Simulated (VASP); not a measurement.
# What revPBE and r²SCAN cost for NiHS2

The system is a crystal of composition NiHS2. A run at the r²SCAN+U level (8 atoms, 3×4×5 k mesh) took 9.1 min in VASP, with 1 MPI rank on an Intel Xeon 6975P-C (Granite Rapids).

Cell: 8 atoms, space group Pmn2_1, edges of 5.793, 5.121 and 3.568 Å, angles of 90°, 13.23 Å³ per atom. Single points with forces, stress and populations, computed with VASP 6.6.1. Settings: a 3×4×5 k mesh; spin-polarised.

| Method | Basis | Gap (eV) | Pressure (GPa) | Largest force (eV/Å) | Net moment (μB) | Wall time | Hardware | Notes |
| --- | --- | --- | --- | --- | --- | --- | --- | --- |
| revPBE+U | PAW (H, Ni, S), 600 eV | none | 9.6 | 4.496 | 2.06 | 4.2 min | 1 MPI rank, AMD EPYC (Zen 4) | U = 4.25 eV on Ni |
| r²SCAN+U | PAW (H, Ni, S), 660 eV | none | 9.1 | 4.231 | 2.03 | 9.1 min | 1 MPI rank, Intel Xeon 6975P-C (Granite Rapids) | U = 4.25 eV on Ni; also fields on a grid |

No cost ratio is given, since the runs differ in hardware and settings. The forces show that the atoms are well away from equilibrium. The time of r²SCAN+U includes a first step with PBE, which took 2.3 min.

Each step of the r²SCAN+U run was launched with `mpirun -np 1 vasp_std > vasp.out`.

Times are wall-clock times, each measured once on a shared host, where other jobs can slow it. Results belong to these settings; their convergence is not shown here.
